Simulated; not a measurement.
# How long does ωB97M-V take for CH2ClNSi?

CH2ClNSi has 6 atoms, and is taken here with a charge of −1 and with spin multiplicity 2. A run at the ωB97M-V/def2-SVPD level (107 basis functions) took 1.9 min, on 2 threads of an Arm Neoverse V2.

Neighbour distances include: C–Cl 1.71 Å, Si–N 1.80 Å, Si–C 1.77 Å, C–N 1.27 Å. Single points with forces, run with an electronic-structure code. Settings: unrestricted. Hardware for each run: 2 threads of an Arm Neoverse V2.
- revPBE-D3(BJ)-ATM (cc-pVDZ, 74 functions): 2.4 s; energy −843.50878 hartree
- ωB97M-V (def2-SVPD, 107 functions): 1.9 min; energy −843.30203 hartree

No cost ratio is given, since the runs differ in settings.

The ωB97M-V/def2-SVPD run was launched with `dft run in.yaml --threads 2 --pin off --events-out ev --progress --plain --max-ram 4352MiB`.

Each time is the wall time of a single run on a shared host, where other jobs can slow it. The times of the program are those of a development build of December 2026. Unless noted, its times include a search for a lower state from other starts. Results belong to these settings; their convergence is not shown here.
